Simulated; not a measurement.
# How long does B3LYP take for C2H6AlN?

C2H6AlN (SMILES C[CH]1[NH][AlH]1) has 10 atoms, and is taken here as neutral and with spin multiplicity 3, which need not be its ground state. A run at the B3LYP/aug-cc-pVDZ level (150 basis functions) took 21 s, on 2 threads of an Intel Xeon Platinum 8581C (Emerald Rapids). Every run below took under a minute.

Neighbour distances include: Al–N 2.06 Å, Al–C 2.27 Å, C–N 1.56 Å, C–C 1.37 Å. The geometry need not be a minimum. Single point with forces, run with an electronic-structure code. Settings: def2-SVP (90 functions); restricted open-shell. HSE06-D4 took 3.7 s on 2 threads of an Intel Xeon Platinum 8581C (Emerald Rapids). Result: energy −376.26260 hartree, dipole 2.74 D.

Another geometry was used too. Neighbour distances include: Al–N 1.72 Å, Al–C 1.94 Å, C–N 1.47 Å, C–C 1.57 Å. The geometry need not be a minimum. Single point, computed with an electronic-structure code. Settings: aug-cc-pVDZ (150 functions); unrestricted. B3LYP took 21 s on 2 threads of an Intel Xeon Platinum 8581C (Emerald Rapids). Result: energy −376.83862 hartree.

The B3LYP/aug-cc-pVDZ run was launched with `dft run in.yaml --threads 2 --pin off --events-out ev --progress --plain --max-ram 4352MiB`.

Each time is the wall time of a single run on a shared host, where other jobs can slow it. The times of the program are those of a development build of December 2026. Unless noted, its times include a search for a lower state from other starts. Results belong to these settings; their convergence is not shown here.
